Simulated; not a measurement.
# MnZn7Te8: results and run times by method

The system is a crystal of composition MnZn7Te8. A run at the r²SCAN level (16 atoms, 4×4×4 k mesh) finished in 3.2 min, on 4 threads of an AMD EPYC (Zen 3). Every run below took under ten minutes.

Cell: 16 atoms, space group F-43m, edges of 8.763 Å, angles of 60°, 29.74 Å³ per atom. Single points with forces, stress, bands on a path and populations, computed with an electronic-structure code. Settings: a 4×4×4 k mesh; spin-polarised. Each one ran with 4 threads of an AMD EPYC (Zen 3).

| Method | Basis | Gap (eV) | Pressure (GPa) | Largest force (eV/Å) | Net moment (μB) | Wall time |
| --- | --- | --- | --- | --- | --- | --- |
| PBE | PAW, 420 eV | 0.82 | 0.0 | 0.006 | 5.00 | 5.7 min |
| r²SCAN | PAW, 500 eV | 1.41 | −1.2 | 0.195 | 5.00 | 3.2 min |

No ratio is drawn from the two times, since the runs differ in settings.

The r²SCAN run was launched with `dft run input.yaml --threads 4 --pin off --max-ram 10240MiB --backend cpu --events-out ev --progress --plain --runs-dir out`.

Each time is the wall time of a single run on a shared host, where other jobs can slow it. The times of the program are those of a development build of December 2026. With spin, its times can include a search for a lower state. Gaps are read on the k mesh, which can miss the band edges. Some runs may not have reached the lowest state. Results belong to these settings; their convergence is not shown here.
